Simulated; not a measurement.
# Timings for Al3Cl3: PBE, PBE0 and more

Al3Cl3 has 6 atoms, and is taken here with a charge of +1 and with spin multiplicity 2. A run at the PBE0-D4/def2-TZVP level (222 basis functions) needed 16 s, on 4 threads of an Arm Neoverse V1. Every run below took under a minute.

Neighbour distances: Al–Cl 2.11 to 2.52 Å, Al–Al 2.57 to 2.77 Å. Single points, run with an electronic-structure code. Settings: def2-TZVP (222 functions); unrestricted; no search from other starts. Hardware for each run: 4 threads of an Arm Neoverse V1.

| Method | Energy (hartree) | Wall time | Notes |
| --- | --- | --- | --- |
| PBE-D4 | −2106.90800 | 6.0 s | started from an earlier run |
| B97M-V | −2107.32503 | 21 s | started from an earlier run |
| PBE0-D4 | −2107.07236 | 16 s |  |

No ratio to PBE-D4 is drawn for B97M-V or PBE0-D4, because of different settings or a start from an earlier run.

The PBE0-D4 run was launched with `dft run in.yaml --threads 4 --pin off --events-out ev --progress --plain --max-ram 4787MiB`.

Each time is the wall time of a single run on a shared host, where other jobs can slow it. The program was a development build of December 2026, and later builds may differ in speed. Results belong to these settings; their convergence is not shown here.
